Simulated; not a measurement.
# The cost of calculations on C3H2AlMg

C3H2AlMg has 7 atoms, and is taken here with a charge of −1 and with spin multiplicity 1. A run at the CCSD(T)/def2-SVPD level (121 basis functions) needed 14 s, on 2 threads of an Arm Neoverse V2.

Neighbour distances: Al–C 1.96 Å, Mg–C 2.32 Å, C–C 1.30 to 1.35 Å, C–H 1.09 to 1.10 Å. Single points, run with an electronic-structure code. Each one ran with 2 threads of an Arm Neoverse V2.
- PBE0 (def2-TZVPD, 207 functions; also forces): 5.1 s; energy −557.65972 hartree, HOMO–LUMO gap 2.55 eV
- MP2 (def2-TZVPPD, 228 functions; 9 frozen orbitals): 5.7 s; energy −557.00296 hartree, correlation energy −0.74335 hartree
- CCSD(T) (def2-SVPD, 121 functions; 9 frozen orbitals): 14 s; energy −556.55235 hartree, correlation energy −0.57206 hartree

No ratio to PBE0/def2-TZVPD is drawn for MP2/def2-TZVPPD or CCSD(T)/def2-SVPD, since the runs differ in settings.

The CCSD(T)/def2-SVPD run was launched with `dft run input.yaml --threads 2 --pin off --max-ram 4350MiB --events-out events.jsonl --progress --plain --runs-dir runs`.

Each time is the wall time of a single run on a shared host, where other jobs can slow it. The times of the program are those of a development build of December 2026. Unless noted, its times include a search for a lower state from other starts. The results hold for the settings shown, and need not be converged.
